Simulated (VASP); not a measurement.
# How long does r²SCAN take for Cu?

The system is a crystal of composition Cu. A relaxation of cell and atoms at the r²SCAN level (1 atom, 9×9×8 k mesh) finished in 86 s in VASP, with 1 MPI rank on an Intel Xeon.

Starting cell: 1 atom, space group P6/mmm, edges of 2.432, 2.432 and 2.272 Å, angles of 90°, 90° and 120°, 11.63 Å³ per atom. Relaxations of cell and atoms, computed with VASP 6.6.1. Settings: a 9×9×8 k mesh; no spin polarisation.

| Method | Basis | Relaxed volume (Å³/atom) | Gap (eV) | Wall time | Hardware |
| --- | --- | --- | --- | --- | --- |
| PBE | PAW (Cu), 600 eV | 13.07 | none | 51 s | 1 MPI rank, Intel Xeon Platinum 8259CL (Cascade Lake) |
| PBEsol | PAW (Cu), 600 eV | 12.34 | none | 12 s | 1 MPI rank, Intel Xeon 6975P-C (Granite Rapids) |
| r²SCAN | PAW (Cu), 660 eV | 12.45 | none | 86 s | 1 MPI rank, Intel Xeon |

No ratio to PBE is drawn for r²SCAN, since the runs differ in hardware and settings. The time of r²SCAN includes a first relaxation with PBE, which took 14 s.

Each step of the r²SCAN run was launched with `mpirun -np 1 vasp_std > vasp.out`.

Times are wall-clock times, each measured once on a host shared with other jobs, which makes it rough. The results hold for the settings shown, and need not be converged.
